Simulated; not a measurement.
# C2H9BO: results and run times by method

C2H9BO (SMILES [BH3-][OH+]CC) has 13 atoms, and is taken here as neutral and with spin multiplicity 1. A run at the r²SCAN-D4/def2-SVP level (101 basis functions) needed 0.78 s, on 2 threads of an Intel Xeon 6975P-C (Granite Rapids). Every run below took under ten seconds.

Neighbour distances include: C–O 1.42 Å, B–O 1.66 Å, C–C 1.52 Å, O–H 0.96 Å. Single points, run with an electronic-structure code. Hardware for each run: 2 threads of an Intel Xeon 6975P-C (Granite Rapids).

| Method | Basis | Energy (hartree) | HOMO–LUMO gap (eV) | Wall time | Notes |
| --- | --- | --- | --- | --- | --- |
| r²SCAN-D4 | def2-SVP (101 functions) | −181.42033 | 7.11 | 0.78 s | no search from other starts |
| HF | STO-3G (29 functions) | −178.26253 | – | 0.10 s |  |

No ratio is drawn from the two times, since the runs differ in settings.

The r²SCAN-D4/def2-SVP run was launched with `dft run input.yaml --threads 2 --pin off --max-ram 5220MiB --events-out events.jsonl --progress --plain --runs-dir runs`.

Times are wall-clock times, each measured once on a shared host, where other jobs can slow it. The program was a development build of December 2026, and later builds may differ in speed. Unless noted, its times include a search for a lower state from other starts. The results hold for the settings shown, and need not be converged.
